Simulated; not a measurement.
# What PBE and CCSDT(Q) cost for CAlGe

CAlGe has 3 atoms, and is taken here with a charge of +1 and with spin multiplicity 3, which need not be its ground state. A run at the CCSDT(Q)/cc-pVTZ level (107 basis functions) needed 54 s, on one NVIDIA H100 GPU and 2 threads of an AMD EPYC 7R13 (Zen 3). Every run below took under five minutes.

Neighbour distances: Ge–C 1.74 Å, Al–C 1.81 Å. Single points, computed with an electronic-structure code. Settings: cc-pVTZ (107 functions); unrestricted.

| Method | Energy (hartree) | Correlation energy (hartree) | Wall time | Hardware | Notes |
| --- | --- | --- | --- | --- | --- |
| BLYP | −2357.24954 | – | 12 s | 1 × NVIDIA H100 + 2 threads, AMD EPYC 7R13 (Zen 3) |  |
| PBE | −2356.68408 | – | 7.0 s | 1 × NVIDIA H100 + 2 threads, AMD EPYC 7R13 (Zen 3) |  |
| r²SCAN | −2357.11991 | – | 3.2 s | 1 × NVIDIA H100 + 2 threads, AMD EPYC 7R13 (Zen 3) |  |
| HF | −2354.85590 | – | 23 s | 1 thread, AMD EPYC 7R13 (Zen 3) |  |
| B3LYP | −2357.24919 | – | 7.5 s | 1 × NVIDIA H100 + 2 threads, AMD EPYC 7R13 (Zen 3) |  |
| PBE0 | −2356.75573 | – | 2.1 s | 1 × NVIDIA H100 + 2 threads, AMD EPYC 7R13 (Zen 3) |  |
| ωB97M-V | −2357.04309 | – | 12 s | 1 × NVIDIA H100 + 2 threads, AMD EPYC 7R13 (Zen 3) |  |
| B2PLYP | −2356.62408 | – | 12 s | 1 × NVIDIA H100 + 2 threads, AMD EPYC 7R13 (Zen 3) | 20 frozen orbitals |
| RPA@PBE | −2355.25288 | −0.44331 | 19 s | 1 × NVIDIA H100 + 2 threads, AMD EPYC 7R13 (Zen 3) | 20 frozen orbitals |
| CCSD(T) | −2355.12227 | −0.26634 | 63 s | 1 × NVIDIA H100 + 2 threads, AMD EPYC 7R13 (Zen 3) | 20 frozen orbitals |
| CCSDT(Q) | −2355.12522 | −0.26928 | 54 s | 1 × NVIDIA H100 + 2 threads, AMD EPYC 7R13 (Zen 3) | 20 frozen orbitals |

No ratio to PBE is drawn for the higher levels, because of searches for a lower state. CCSDT(Q) lies 2.95 millihartree below CCSD(T).

The CCSDT(Q) run was launched with `dft run in.yaml --threads 2 --pin off --events-out ev --progress --plain --max-ram 16896MiB --backend cuda --devices 0, --max-vram 18GiB`.

Times are wall-clock times, each measured once on a shared host, where other jobs can slow it. Other jobs may have used the GPU too. The times of the program are those of a development build of December 2026. Unless noted, its times include a search for a lower state from other starts. The results hold for the settings shown, and need not be converged.
